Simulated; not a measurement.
# The cost of calculations on C2HF2Li

C2HF2Li has 6 atoms, and is taken here as neutral and with spin multiplicity 1. A run at the CCSD(T)/def2-TZVPP level (157 basis functions) took 2.4 min, on 1 thread of an AMD EPYC (Zen 3). Every run below took under five minutes.

Neighbour distances include: C–F 1.28 Å, C–C 1.20 Å, Li–F 1.62 Å, Li–C 2.41 Å. Single points, run with an electronic-structure code. Each one ran with 1 thread of an AMD EPYC (Zen 3).

| Method | Basis | Energy (hartree) | Correlation energy (hartree) | HOMO–LUMO gap (eV) | Dipole (D) | Wall time | Notes |
| --- | --- | --- | --- | --- | --- | --- | --- |
| PBE0 | def2-TZVPD (180 functions) | −283.79305 | – | 7.33 | 5.17 | 14 s | also forces |
| CCSD(T) | def2-TZVPP (157 functions) | −283.61419 | −0.89922 | – | – | 2.4 min | 4 frozen orbitals |

No ratio is drawn from the two times, since the runs differ in settings.

The CCSD(T)/def2-TZVPP run was launched with `dft run input.yaml --threads 1 --pin off --max-ram 2610MiB --events-out events.jsonl --progress --plain --runs-dir runs`.

Each time is the wall time of a single run on a shared host, where other jobs can slow it. The program was a development build of December 2026, and later builds may differ in speed. Unless noted, its times include a search for a lower state from other starts. Results belong to these settings; their convergence is not shown here.
